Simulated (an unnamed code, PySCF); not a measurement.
# The cost of calculations on C4H6ClN3

C4H6ClN3 (SMILES Cc1nn(C)nc1Cl) has 14 atoms, and is taken here as neutral and with spin multiplicity 1. A run at the CCSD(T)/def2-SVP level (146 basis functions) needed 2.0 min in the unnamed code, on 2 threads of an Arm Neoverse N1.

Neighbour distances include: C–Cl 1.71 Å, N–N 1.32 Å, C–N 1.32 to 1.44 Å, C–C 1.41 to 1.48 Å. NMR calculations, computed with PySCF 2.14.0 (with in-house routines). Settings: pcSseg-1 (173 functions); density fitting. Each one ran with 1 thread of an AMD EPYC 9R45 (Zen 5).

| Method | Mean C shielding (ppm) | Mean H shielding (ppm) | HOMO–LUMO gap (eV) | Notes |
| --- | --- | --- | --- | --- |
| PBE | 95.7 | 28.18 | 4.84 |  |
| PBE0 | 98.9 | 28.05 | 6.89 | continuum solvent, tetrahydrofuran |

Neighbour distances include: C–Cl 1.71 Å, N–N 1.32 Å, C–N 1.32 to 1.44 Å, C–C 1.41 to 1.48 Å. Single points, run with the unnamed code. Each run used 2 threads of an Arm Neoverse N1.

| Method | Basis | Energy (hartree) | Correlation energy (hartree) | Wall time | Notes |
| --- | --- | --- | --- | --- | --- |
| MP2 | def2-TZVPP (343 functions) | −779.35287 | −1.45564 | 44 s | 12 frozen orbitals |
| CCSD(T) | def2-SVP (146 functions) | −778.64152 | −1.26220 | 2.0 min | 12 frozen orbitals |

No ratio is drawn from the two times, since the runs differ in settings.

Another geometry was used too. Neighbour distances include: C–Cl 1.70 Å, N–N 1.31 Å, C–N 1.33 to 1.43 Å, C–C 1.41 to 1.48 Å. Single point, computed with the unnamed code. Settings: def2-SVP (146 functions); no search from other starts. r²SCAN-D4 took 6.6 s on 2 threads of an Arm Neoverse N1. Result: energy −779.87874 hartree.

The CCSD(T)/def2-SVP run was launched with `dft run input.yaml --threads 2 --pin off --max-ram 5220MiB --events-out events.jsonl --progress --plain --runs-dir runs`.

Times are wall-clock times, each measured once on a host shared with other jobs, which makes it rough. The times of the unnamed code are those of a development build of December 2026. Unless noted, its times include a search for a lower state from other starts. Results belong to these settings; their convergence is not shown here.
